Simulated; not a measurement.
# GeH3F: results and run times by method

GeH3F has 5 atoms, and is taken here with a charge of −1 and with spin multiplicity 2. A run at the CCSD(T)/def2-TZVPD level (121 basis functions) took 48 s, on 4 threads of an Intel Xeon at 2.5 GHz, building on an earlier run. Every run below took under a minute.

Neighbour distances: Ge–F 1.77 Å, Ge–H 1.54 Å. Single points, computed with an electronic-structure code. Settings: def2-TZVPD (121 functions); unrestricted. Hardware for each run: 4 threads of an Intel Xeon at 2.5 GHz.
- PBE-D4 (no search from other starts; started from an earlier run): 2.8 s; energy −2178.26350 hartree
- r²SCAN-D4 (no search from other starts; started from an earlier run): 9.5 s; energy −2178.62378 hartree
- PBE0-D4: 8.6 s; energy −2178.31560 hartree
- CCSD(T) (10 frozen orbitals; no search from other starts; started from an earlier run): 48 s; energy −2177.11865 hartree, correlation energy −0.56538 hartree

No ratio to PBE-D4 is drawn for r²SCAN-D4, PBE0-D4 or CCSD(T), because of different settings or a start from an earlier run. The highest filled level lies above zero in at least one run, where the extra charge is then held only by the finite basis. The T1 diagnostic reaches 0.052, so coupled cluster is less dependable here than usual.

The CCSD(T) run was launched with `dft run in.yaml --threads 4 --pin off --events-out ev --progress --plain --max-ram 3916MiB`.

Times are wall-clock times, each measured once on a host shared with other jobs, which makes it rough. The times of the program are those of a development build of December 2026. Unless noted, its times include a search for a lower state from other starts. Results belong to these settings; their convergence is not shown here.
